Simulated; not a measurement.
# CH2OSSi at 6 levels of theory: results, times and hardware

CH2OSSi has 6 atoms, and is taken here as neutral and with spin multiplicity 1. A run at the CCSD(T)/def2-TZVPP level (174 basis functions) took 40 s, on 2 threads of an Arm Neoverse V2. Every run below took under a minute.

Neighbour distances: Si–S 1.96 Å, Si–O 1.96 Å, Si–C 1.79 Å, O–H 0.97 Å. Single points, run with an electronic-structure code. Settings: def2-TZVPP (174 functions). Hardware for each run: 2 threads of an Arm Neoverse V2.
- PBE-D4: 2.9 s; energy −801.66241 hartree
- r²SCAN-D4: 4.9 s; energy −801.98609 hartree
- B3LYP-D4: 3.6 s; energy −802.14673 hartree
- PBE0-D4: 3.8 s; energy −801.71205 hartree, HOMO–LUMO gap 2.21 eV
- ωB97M-V: 21 s; energy −802.02772 hartree
- CCSD(T) (12 frozen orbitals): 40 s; energy −800.97214 hartree, correlation energy −0.72588 hartree

On like hardware and at like settings, r²SCAN-D4 took about 1.7 times as long as PBE-D4, ωB97M-V about 7.3 times and CCSD(T) about 14 times.

The CCSD(T) run was launched with `dft run in.yaml --threads 2 --pin off --events-out ev --progress --plain --max-ram 4352MiB`.

Each time is the wall time of a single run on a shared host, where other jobs can slow it. The program was a development build of December 2026, and later builds may differ in speed. Unless noted, its times include a search for a lower state from other starts. Results belong to these settings; their convergence is not shown here.
